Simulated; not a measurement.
# What r²SCAN and CCSD(T) cost for C4H2F4O3

C4H2F4O3 (SMILES O=C1OC(F)C(C(F)(F)F)O1) has 13 atoms, and is taken here as neutral and with spin multiplicity 1. A run at the CCSD(T)/def2-SVP level (164 basis functions) finished in 4.4 min, on 2 threads of an Intel Xeon at 2.7 GHz.

Neighbour distances: C–F 1.34 to 1.37 Å, C–O 1.19 to 1.42 Å, C–C 1.53 to 1.55 Å, C–H 1.11 Å. Single points, run with an electronic-structure code. Each run used 2 threads of an Intel Xeon at 2.7 GHz.
- PBE0 (def2-SVPD, 257 functions; also forces): 26 s; energy −777.37927 hartree, HOMO–LUMO gap 9.44 eV, dipole 3.43 D
- MP2 (def2-TZVPP, 369 functions; 11 frozen orbitals): 43 s; energy −777.63296 hartree, correlation energy −2.29885 hartree
- CCSD(T) (def2-SVP, 164 functions; 11 frozen orbitals): 4.4 min; energy −776.24885 hartree, correlation energy −1.86361 hartree

No ratio to PBE0/def2-SVPD is drawn for MP2/def2-TZVPP or CCSD(T)/def2-SVP, since the runs differ in settings.

Another geometry was used too. Neighbour distances: C–F 1.32 to 1.36 Å, C–O 1.17 to 1.40 Å, C–C 1.54 to 1.56 Å, C–H 1.10 Å. Single point, run with an electronic-structure code. Settings: def2-SVP (164 functions); no search from other starts. r²SCAN-D4 took 5.7 s on 2 threads of an Intel Xeon at 2.7 GHz. Result: energy −777.74902 hartree, HOMO–LUMO gap 7.52 eV.

The CCSD(T)/def2-SVP run was launched with `dft run input.yaml --threads 2 --pin off --max-ram 5220MiB --events-out events.jsonl --progress --plain --runs-dir runs`.

Each time is the wall time of a single run on a host shared with other jobs, which makes it rough. The times of the program are those of a development build of December 2026. Unless noted, its times include a search for a lower state from other starts. The results hold for the settings shown, and need not be converged.
